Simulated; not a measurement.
# How long does r²SCAN take for GeSiPH5O?

GeSiPH5O (SMILES [SiH3]O[PH]#[GeH]) has 9 atoms, and is taken here as neutral and with spin multiplicity 1. A run at the r²SCAN-D4/def2-SVP level (107 basis functions) needed 2.5 s, on 2 threads of an AMD EPYC 7R43 (Zen 3). Every run below took under ten seconds.

Neighbour distances include: Ge–P 2.37 Å, P–O 1.66 Å, Si–O 1.62 Å, Ge–H 1.63 Å. Single points, run with an electronic-structure code. Each one ran with 2 threads of an AMD EPYC 7R43 (Zen 3).

| Method | Basis | Energy (hartree) | HOMO–LUMO gap (eV) | Wall time | Notes |
| --- | --- | --- | --- | --- | --- |
| r²SCAN-D4 | def2-SVP (107 functions) | −2785.43557 | 1.14 | 2.5 s | no search from other starts |
| HF | STO-3G (46 functions) | −2750.94674 | – | 0.36 s |  |

No ratio is drawn from the two times, since the runs differ in settings.

The r²SCAN-D4/def2-SVP run was launched with `dft run input.yaml --threads 2 --pin off --max-ram 4350MiB --events-out events.jsonl --progress --plain --runs-dir runs`.

Times are wall-clock times, each measured once on a host shared with other jobs, which makes it rough. The times of the program are those of a development build of December 2026. Unless noted, its times include a search for a lower state from other starts. The results hold for the settings shown, and need not be converged.
